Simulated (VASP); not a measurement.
# Zn at 2 levels of theory: results, times and hardware

The system is a crystal of composition Zn. A run at the r²SCAN level (1 atom, 1×1×1 k mesh) took 61 s in VASP, with 4 MPI ranks on an Intel Xeon 6975P-C (Granite Rapids). Every run below took under five minutes.

Cell: 1 atom, space group Pmmm, edges of 10.000, 10.500 and 11.000 Å, angles of 90°, 1155.00 Å³ per atom. Single point, computed with VASP 6.6.1. Settings: plane waves to 610 eV with PAW (Zn); a 1×1×1 k mesh; no spin polarisation. r²SCAN took 61 s with 4 MPI ranks on an Intel Xeon 6975P-C (Granite Rapids). Result: pressure 0.0 GPa.

The time of r²SCAN includes a first step with PBE, which took 6.0 s.

Another cell: 1 atom, space group Pmmm, edges of 3.171, 4.836 and 5.171 Å, angles of 90°, 79.28 Å³ per atom. Single point, computed with VASP 6.6.1. Settings: plane waves to 500 eV with PAW (Zn); a 7×5×5 k mesh; no spin polarisation. PBEsol took 37 s with 1 MPI rank on an Intel Xeon Platinum 8259CL (Cascade Lake). Result: gap 1.59 eV, pressure −0.6 GPa.

Each step of the r²SCAN run was launched with `mpirun -np 4 vasp_gam > vasp.out`.

Times are wall-clock times, each measured once on a host shared with other jobs, which makes it rough. Gaps are read on the k mesh, which can miss the band edges. The results hold for the settings shown, and need not be converged.
